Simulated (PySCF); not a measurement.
# C2H6O2Sm at 2 levels of theory: results, times and hardware

C2H6O2Sm has 11 atoms, and is taken here with a charge of +1 and with spin multiplicity 1. A run at the r²SCAN level (119 basis functions) finished in 20 s in PySCF, on 2 threads of an Intel Xeon Platinum 8259CL (Cascade Lake), building on an earlier run. Every run below took under a minute.

Neighbour distances: Sm–O 2.00 Å, Sm–C 3.39 Å, C–O 1.40 Å, C–H 1.10 Å. Single points with forces, run with PySCF 2.14.0. Settings: Sm lcecp-1-SVP with ECP51, O def2-SVP, C def2-SVP, H def2-SVP (119 functions); density fitting; 5 f electrons in the core, outside the multiplicity; started from an earlier run. Each one ran with 2 threads of an Intel Xeon Platinum 8259CL (Cascade Lake).
- r²SCAN: 20 s; energy −264.57672 hartree, HOMO–LUMO gap 4.12 eV
- HF: 5.5 s; energy −262.95187 hartree, HOMO–LUMO gap 11.10 eV

No ratio is drawn from the two times, because of a start from an earlier run.

The r²SCAN run was launched with `OMP_NUM_THREADS=2 python run.py`.

Each time is the wall time of a single run on a shared host, where other jobs can slow it. Results belong to these settings; their convergence is not shown here.
